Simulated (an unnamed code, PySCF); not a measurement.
C4H5F3O: results and run times by method

C4H5F3O (SMILES OC1(C(F)(F)F)CC1) has 13 atoms, and is taken here as neutral and with spin multiplicity 1. A run at the CCSD(T)/def2-SVP level (137 basis functions) finished in 38 s in the unnamed code, on 2 threads of an Intel Xeon Platinum 8488C (Sapphire Rapids).

Neighbour distances include: C–F 1.34 to 1.35 Å, C–O 1.39 Å, C–C 1.49 to 1.51 Å, O–H 0.97 Å. Single points, computed with the unnamed code. Each one ran with 2 threads of an Intel Xeon Platinum 8488C (Sapphire Rapids).

Method   Basis                       Energy (hartree)  Correlation energy (hartree)  Wall time  Notes
MP2      def2-TZVPP (318 functions)  −529.39706        −1.63449                      11 s       8 frozen orbitals
CCSD(T)  def2-SVP (137 functions)    −528.47525        −1.34859                      38 s       8 frozen orbitals

No cost ratio is given, since the runs differ in settings.

Another geometry was used too. Neighbour distances include: C–F 1.34 to 1.35 Å, C–O 1.39 Å, C–C 1.50 to 1.52 Å, O–H 0.97 Å. TDDFT calculation with polarisability and fields on a grid, computed with PySCF 2.14.0 (with in-house routines). Settings: def2-SVPD (212 functions); density fitting; PBE0 (6 singlets and 2 triplets). Result: lowest singlet excitation 7.46 eV, HOMO–LUMO gap 8.85 eV.

Neighbour distances include: C–F 1.34 to 1.35 Å, C–O 1.39 Å, C–C 1.50 to 1.52 Å, O–H 0.97 Å. Single point, run with the unnamed code. Settings: def2-SVP (137 functions); no search from other starts. r²SCAN-D4 took 1.9 s on 2 threads of an Intel Xeon Platinum 8488C (Sapphire Rapids). Result: energy −529.51527 hartree, HOMO–LUMO gap 8.25 eV.

The CCSD(T)/def2-SVP run was launched with:
    dft run input.yaml --threads 2 --pin off --max-ram 5220MiB --events-out events.jsonl --progress --plain --runs-dir runs

Times are wall-clock times, each measured once on a host shared with other jobs, which makes it rough. The unnamed code was a development build of December 2026, and later builds may differ in speed. Unless noted, its times include a search for a lower state from other starts. The results hold for the settings shown, and need not be converged.
